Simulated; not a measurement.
# WTe2: results and run times by method

The system is a crystal of composition WTe2. A run at the HSE06 level (12 atoms, 6×4×2 k mesh) took 2.1 min, on 8 threads of an Intel Xeon 6975P-C (Granite Rapids).

Starting cell: 12 atoms, space group Pmn2_1, edges of 3.519, 6.302 and 15.006 Å, angles of 90°, 27.73 Å³ per atom. Relaxations of cell and atoms, computed with an electronic-structure code. Settings: a 10×6×4 k mesh; no spin polarisation.

| Method | Basis | Relaxed volume (Å³/atom) | Gap (eV) | Wall time | Hardware |
| --- | --- | --- | --- | --- | --- |
| PBE | PAW, 420 eV | 29.43 | none | 23 min | 4 threads, Intel Xeon at 2.7 GHz |
| PBEsol-D3(BJ) | PAW, 420 eV | 23.27 | none | 15 min | 4 threads, Intel Xeon at 2.7 GHz |
| r²SCAN | PAW, 500 eV | 27.86 | none | 26 min | 4 threads, Arm Neoverse V1 |

No ratio to PBE is drawn for r²SCAN, since the runs differ in hardware and settings.

Another cell: 12 atoms, space group Pmn2_1, edges of 3.452, 6.247 and 14.306 Å, angles of 90°, 25.71 Å³ per atom. Single points with forces and stress, computed with an electronic-structure code. Settings: plane waves to 420 eV with PAW (an earlier set); no spin polarisation. Each run used 8 threads of an Intel Xeon 6975P-C (Granite Rapids).

| Method | k mesh | Gap (eV) | Pressure (GPa) | Largest force (eV/Å) | Wall time |
| --- | --- | --- | --- | --- | --- |
| PBEsol | 16×10×4 | none | 0.0 | 0.029 | 36 s |
| HSE06 | 6×4×2 | none | 1.0 | 0.237 | 2.1 min |

No cost ratio is given, since the runs differ in settings.

The HSE06 run was launched with `dft run input.yaml --threads 8 --pin off --max-ram 22528MiB --backend cpu --events-out ev --progress --plain --runs-dir out`.

Times are wall-clock times, each measured once on a host shared with other jobs, which makes it rough. The program was a development build of December 2026, and later builds may differ in speed. Results belong to these settings; their convergence is not shown here.
